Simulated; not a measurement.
# How long does CCSD(T) take for C5H9NO2?

C5H9NO2 (SMILES CCC(C=O)=C(N)O) has 17 atoms, and is taken here as neutral and with spin multiplicity 1. A run at the CCSD(T)/def2-SVP level (157 basis functions) took 3.0 min, on 2 threads of an Intel Xeon at 2.5 GHz (Skylake/Cascade Lake). Every run below took under five minutes.

Neighbour distances include: C–O 1.24 to 1.35 Å, C–N 1.35 Å, C–C 1.39 to 1.53 Å, O–H 0.97 Å. Single points, computed with an electronic-structure code. Hardware for each run: 2 threads of an Intel Xeon at 2.5 GHz (Skylake/Cascade Lake).
- MP2 (def2-TZVPP, 374 functions; 8 frozen orbitals): 51 s; energy −400.41037 hartree, correlation energy −1.50981 hartree
- CCSD(T) (def2-SVP, 157 functions; 8 frozen orbitals): 3.0 min; energy −399.75916 hartree, correlation energy −1.31789 hartree

No cost ratio is given, since the runs differ in settings.

Another geometry was used too. Neighbour distances include: C–O 1.21 to 1.35 Å, C–N 1.37 Å, C–C 1.36 to 1.53 Å, O–H 0.96 Å. Single point, run with an electronic-structure code. Settings: def2-SVP (157 functions); no search from other starts. r²SCAN-D4 took 7.5 s on 2 threads of an Intel Xeon at 2.5 GHz (Skylake/Cascade Lake). Result: energy −400.61896 hartree, HOMO–LUMO gap 3.96 eV.

The CCSD(T)/def2-SVP run was launched with `dft run input.yaml --threads 2 --pin off --max-ram 5220MiB --events-out events.jsonl --progress --plain --runs-dir runs`.

Times are wall-clock times, each measured once on a host shared with other jobs, which makes it rough. The times of the program are those of a development build of December 2026. Unless noted, its times include a search for a lower state from other starts. Results belong to these settings; their convergence is not shown here.
